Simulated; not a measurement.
# How long does PBE0 take for SrGa11O17?

The system is a supercell of composition SrGa11O17 with a charge of +1 per cell. A run at the PBE0 level (29 atoms, 1×1×1 shifted k mesh) needed 10 s, on one NVIDIA H100 GPU and 2 threads of an AMD EPYC 7R13 (Zen 3), building on an earlier run. Every run below took under a minute.

Cell: 29 atoms, edges of 9.250, 5.877 and 6.416 Å, angles of 103.3°, 103.9° and 90°, 11.34 Å³ per atom. Single points with forces, computed with an electronic-structure code. Settings: plane waves to 420 eV with PAW (an earlier set); a 1×1×1 shifted k mesh; no spin polarisation; started from an earlier run. Hardware for each run: one NVIDIA H100 GPU and 2 threads of an AMD EPYC 7R13 (Zen 3).
- PBE (also populations and analysis of states): 2.1 s; gap 3.73 eV, largest force 0.027 eV/Å
- PBE0: 10 s; gap 6.35 eV, largest force 0.465 eV/Å

No ratio is drawn from the two times, since the runs differ in settings. The gap is 2.62 eV wider with PBE0 than with PBE. At one k point in this cell, the results of PBE0 may be off.

Each time is the wall time of a single run on a host shared with other jobs, which makes it rough. Other jobs may have used the GPU too. The program was a development build of December 2026, and later builds may differ in speed. Gaps lie between the cell's highest filled and lowest empty level on the k mesh. The 1×1×1 mesh is coarse, and a denser one would cost more. Results belong to these settings; their convergence is not shown here.
